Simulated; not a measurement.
# BiH2Cl: results and run times by method

BiH2Cl has 4 atoms, and is taken here with a charge of +1 and with spin multiplicity 2. A run at the CCSD(T)/def2-TZVPP level (120 basis functions) finished in 24 s, on 4 threads of an Arm Neoverse V2, building on an earlier run. Every run below took under a minute.

Neighbour distances: Bi–Cl 2.45 Å, Bi–H 1.79 Å. Single points, computed with an electronic-structure code. Settings: unrestricted; core potential. Each one ran with 4 threads of an Arm Neoverse V2.

| Method | Basis | Energy (hartree) | Correlation energy (hartree) | Wall time | Notes |
| --- | --- | --- | --- | --- | --- |
| PBE-D4 | def2-TZVP (99 functions) | −675.54994 | – | 0.90 s | no search from other starts; started from an earlier run |
| r²SCAN-D4 | def2-TZVP (99 functions) | −675.77363 | – | 2.6 s | no search from other starts; started from an earlier run |
| PBE0-D4 | def2-TZVP (99 functions) | −675.55082 | – | 1.5 s |  |
| CCSD(T) | def2-TZVPP (120 functions) | −674.52747 | −0.63195 | 24 s | 9 frozen orbitals; no search from other starts; started from an earlier run |

No ratio to PBE-D4/def2-TZVP is drawn for r²SCAN-D4/def2-TZVP, PBE0-D4/def2-TZVP or CCSD(T)/def2-TZVPP, because of different settings or a start from an earlier run.

The CCSD(T)/def2-TZVPP run was launched with `dft run in.yaml --threads 4 --pin off --events-out ev --progress --plain --max-ram 3916MiB`.

Each time is the wall time of a single run on a shared host, where other jobs can slow it. The program was a development build of December 2026, and later builds may differ in speed. Unless noted, its times include a search for a lower state from other starts. Results belong to these settings; their convergence is not shown here.
